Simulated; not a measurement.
# The cost of calculations on BaSrCaMgSi2O8

The system is a crystal of composition BaSrCaMgSi2O8. A run at the r²SCAN level (14 atoms, 5×5×4 k mesh) took 52 s, on 1 thread of an Arm Neoverse V2. Every run below took under a minute.

Cell: 14 atoms, space group P3m1, edges of 5.532, 5.532 and 6.991 Å, angles of 90°, 90° and 120°, 13.23 Å³ per atom. Single points with forces, stress, populations and field gradients, computed with an electronic-structure code. Settings: a 5×5×4 k mesh; no spin polarisation. Each one ran with 1 thread of an Arm Neoverse V2.
- PBE (plane waves to 420 eV with PAW): 25 s; gap 4.76 eV, pressure −0.8 GPa, largest force 0.064 eV/Å
- PBEsol (plane waves to 420 eV with PAW): 27 s; gap 4.61 eV, pressure −4.8 GPa, largest force 0.110 eV/Å
- r²SCAN (plane waves to 500 eV with PAW): 52 s; gap 5.49 eV, pressure −4.8 GPa, largest force 0.450 eV/Å

No ratio to PBE is drawn for r²SCAN, since the runs differ in settings.

The r²SCAN run was launched with `dft run input.yaml --threads 1 --pin off --max-ram 2560MiB --backend cpu --events-out ev --progress --plain --runs-dir out`.

Each time is the wall time of a single run on a host shared with other jobs, which makes it rough. The program was a development build of December 2026, and later builds may differ in speed. Gaps are read on the k mesh, which can miss the band edges. The results hold for the settings shown, and need not be converged.
